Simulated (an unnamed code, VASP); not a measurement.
# What r²SCAN cost for W14S27

The system is a supercell of composition W14S27 with a charge of −1 per cell. A relaxation of the atoms at the r²SCAN level (41 atoms, 2×2×2 k mesh) finished in 5.1 min in the unnamed code, on 8 threads of an Intel Xeon 6975P-C (Granite Rapids).

Starting cell: 41 atoms, edges of 8.418, 8.418 and 13.067 Å, angles of 90°, 90° and 120°, 19.56 Å³ per atom. Relaxation of the atoms, run with the unnamed code. Further output: populations. Settings: plane waves to 500 eV with PAW; a 2×2×2 k mesh; spin-polarised. r²SCAN took 5.1 min on 8 threads of an Intel Xeon 6975P-C (Granite Rapids). Result: gap 0.33 eV, net moment 1.00 μB.

Another structure of this composition: 41 atoms, edges of 8.345, 8.345 and 12.145 Å, angles of 90°, 90° and 120°, 17.86 Å³ per atom. Single point with forces, stress and populations, run with VASP 6.6.1. Settings: plane waves to 520 eV with PAW (S, W_sv); a 2×2×2 k mesh; spin-polarised; PBE-D3(BJ). Result: no gap, largest force 0.009 eV/Å, net moment 1.00 μB.

The r²SCAN run was launched with `dft run input.yaml --threads 8 --pin off --max-ram 20480MiB --backend cpu --events-out ev --progress --plain --runs-dir out`.

Each time is the wall time of a single run on a host shared with other jobs, which makes it rough. The unnamed code was a development build of December 2026, and later builds may differ in speed. With spin, its times can include a search for a lower state. Gaps lie between the cell's highest filled and lowest empty level on the k mesh. Some runs may not have reached the lowest state. Results belong to these settings; their convergence is not shown here.
